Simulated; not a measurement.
# What PBE and HSE06 cost for CoP

The system is a crystal of composition CoP. A run at the HSE06 level (8 atoms, 4×6×4 k mesh) took 50 s, on 8 threads of an Arm Neoverse V1.

Cell: 8 atoms, space group Pnma, edges of 5.002, 3.234 and 5.469 Å, angles of 90°, 11.06 Å³ per atom. Single points with forces and stress, computed with an electronic-structure code. Settings: no spin polarisation.
- PBEsol (plane waves to 420 eV with PAW (an earlier set); 12×16×10 mesh): 40 s on 4 threads of an Intel Xeon Platinum 8375C (Ice Lake); no gap, pressure 0.0 GPa, largest force 0.001 eV/Å
- r²SCAN (plane waves to 500 eV with PAW (an earlier set); 8×12×8 mesh): 36 s on 4 threads of an Intel Xeon Platinum 8375C (Ice Lake); no gap, pressure 3.0 GPa, largest force 0.133 eV/Å
- HSE06 (plane waves to 420 eV with PAW (an earlier set); 4×6×4 mesh): 50 s on 8 threads of an Arm Neoverse V1; no gap, pressure −2.1 GPa, largest force 0.192 eV/Å

No ratio to PBEsol is drawn for r²SCAN or HSE06, since the runs differ in hardware or settings.

Starting cell: 8 atoms, space group Pnma, edges of 5.026, 3.249 and 5.503 Å, angles of 90°, 11.23 Å³ per atom. Relaxations of cell and atoms, computed with an electronic-structure code. Further output: fields on a grid. Settings: an 8×12×8 k mesh.
- PBE (plane waves to 420 eV with PAW (an earlier set); no spin polarisation): 1.8 min on 4 threads of an Arm Neoverse V2; relaxed volume 11.47 Å³/atom, no gap
- r²SCAN (plane waves to 500 eV with PAW; spin-polarised; also populations): 21 min on 1 thread of a virtual AMD Turin (Zen 5); relaxed volume 11.30 Å³/atom, no gap, net moment 1.16 μB

No ratio is drawn from the two times, since the runs differ in hardware and settings.

The HSE06 run was launched with `dft run input.yaml --threads 8 --pin off --max-ram 22528MiB --backend cpu --events-out ev --progress --plain --runs-dir out`.

Each time is the wall time of a single run on a shared host, where other jobs can slow it. The times of the program are those of a development build of December 2026. With spin, its times can include a search for a lower state. Some runs may not have reached the lowest state. The results hold for the settings shown, and need not be converged.
